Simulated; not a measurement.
C3H3LiSi: results and run times by method

C3H3LiSi has 8 atoms, and is taken here as neutral and with spin multiplicity 1. A run at the r²SCAN-D4/def2-SVP level (84 basis functions) needed 1.3 s, on 2 threads of an Arm Neoverse V2. Every run below took under ten seconds.

Neighbour distances include: Si–C 1.80 Å, Li–Si 2.46 Å, C–C 1.22 to 1.38 Å, Li–C 2.28 Å. Single points, computed with an electronic-structure code. Each one ran with 2 threads of an Arm Neoverse V2.

Method     Basis                    Energy (hartree)  Wall time  Notes
r²SCAN-D4  def2-SVP (84 functions)  −412.75320        1.3 s      no search from other starts
HF         STO-3G (32 functions)    −406.74624        0.10 s

No ratio is drawn from the two times, since the runs differ in settings.

The r²SCAN-D4/def2-SVP run was launched with:
    dft run input.yaml --threads 2 --pin off --max-ram 4350MiB --events-out events.jsonl --progress --plain --runs-dir runs

Each time is the wall time of a single run on a shared host, where other jobs can slow it. The times of the program are those of a development build of December 2026. Unless noted, its times include a search for a lower state from other starts. The results hold for the settings shown, and need not be converged.
